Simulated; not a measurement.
# What r²SCAN and CCSD(T) cost for CH3CuSi

CH3CuSi (SMILES C=[Si+][CuH-]) has 6 atoms, and is taken here as neutral and with spin multiplicity 1. A run at the CCSD(T)/def2-TZVP level (131 basis functions) needed 30 s, on 2 threads of an Arm Neoverse V2. Every run below took under a minute.

Neighbour distances: Cu–Si 2.23 Å, Si–C 1.76 Å, Cu–H 1.56 Å, C–H 1.08 Å. Single points, computed with an electronic-structure code. Hardware for each run: 2 threads of an Arm Neoverse V2.

| Method | Basis | Energy (hartree) | HOMO–LUMO gap (eV) | Wall time | Notes |
| --- | --- | --- | --- | --- | --- |
| r²SCAN-D4 | def2-SVP (78 functions) | −1969.40143 | 1.45 | 1.4 s | no search from other starts |
| HF | STO-3G (35 functions) | −1944.91870 | – | 1.1 s |  |

No ratio is drawn from the two times, since the runs differ in settings.

Another geometry was used too. Neighbour distances: Cu–Si 2.17 Å, Si–C 1.70 Å, Cu–H 1.51 Å, C–H 1.09 Å. Single point, run with an electronic-structure code. Settings: def2-TZVP (131 functions). CCSD(T) (11 frozen orbitals) took 30 s on 2 threads of an Arm Neoverse V2. Result: energy −1968.32045 hartree, correlation energy −0.94705 hartree.

The CCSD(T)/def2-TZVP run was launched with `dft run input.yaml --threads 2 --pin off --max-ram 4350MiB --events-out events.jsonl --progress --plain --runs-dir runs`.

Times are wall-clock times, each measured once on a host shared with other jobs, which makes it rough. The times of the program are those of a development build of December 2026. Unless noted, its times include a search for a lower state from other starts. Results belong to these settings; their convergence is not shown here.
